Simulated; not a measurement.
# The cost of calculations on CuH2O

CuH2O has 4 atoms, and is taken here as neutral and with spin multiplicity 2. A run at the CCSDT(Q)/def2-SVP level (55 basis functions) needed 20 s, on one NVIDIA H100 GPU and 2 threads of an AMD EPYC 7R13 (Zen 3).

Neighbour distances: Cu–O 2.39 Å, O–H 0.96 Å. The geometry need not be a minimum. Single points, computed with an electronic-structure code. Settings: def2-SVP (55 functions).

| Method | Energy (hartree) | Correlation energy (hartree) | Dipole (D) | Wall time | Hardware | Notes |
| --- | --- | --- | --- | --- | --- | --- |
| BLYP | −1716.67245 | – | – | 7.0 s | 1 thread, AMD EPYC 7R13 (Zen 3) | unrestricted |
| PBE | −1716.26447 | – | – | 7.0 s | 1 thread, AMD EPYC 7R13 (Zen 3) | unrestricted |
| r²SCAN | −1716.54080 | – | 3.91 | 19 s | 1 thread, AMD EPYC 7R13 (Zen 3) | unrestricted; also forces |
| HF | −1714.65392 | – | – | 5.5 s | 1 thread, AMD EPYC 7R13 (Zen 3) | unrestricted |
| B3LYP | −1716.65319 | – | – | 2.8 s | 1 thread, AMD EPYC 7R13 (Zen 3) | unrestricted |
| PBE0 | −1716.27742 | – | 3.68 | 3.0 s | 1 thread, AMD EPYC 7R13 (Zen 3) | unrestricted; also forces |
| ωB97M-V | −1716.47839 | – | 3.89 | 13 s | 1 thread, AMD EPYC 7R13 (Zen 3) | unrestricted; also forces |
| B2PLYP | −1716.19991 | – | – | 8.5 s | 1 thread, AMD EPYC 7R13 (Zen 3) | 10 frozen orbitals; unrestricted |
| RPA@PBE | −1715.29709 | −0.67429 | – | 9.0 s | 1 thread, AMD EPYC 7R13 (Zen 3) | 10 frozen orbitals; unrestricted |
| SC-NEVPT2(3,3) | −1715.14271 | – | – | 24 s | 1 thread, AMD EPYC 7R13 (Zen 3) | frozen core; restricted open-shell |
| CCSD(T) | −1715.13589 | −0.48198 | – | 40 s | 1 thread, AMD EPYC 7R13 (Zen 3) | 10 frozen orbitals; unrestricted; also forces |
| CCSDT(Q) | −1715.13413 | −0.48021 | – | 20 s | 1 × NVIDIA H100 + 2 threads, AMD EPYC 7R13 (Zen 3) | 10 frozen orbitals; unrestricted |

No ratio to PBE is drawn for the higher levels, because of different hardware or settings or searches for a lower state. CCSDT(Q) lies 1.76 millihartree above CCSD(T).

The CCSDT(Q) run was launched with `dft run in.yaml --threads 2 --pin off --events-out ev --progress --plain --max-ram 24576MiB --backend cuda --devices 0, --max-vram 18GiB`.

Times are wall-clock times, each measured once on a shared host, where other jobs can slow it. Other jobs may have used the GPU too. The program was a development build of December 2026, and later builds may differ in speed. Unless noted, its times include a search for a lower state from other starts. Results belong to these settings; their convergence is not shown here.
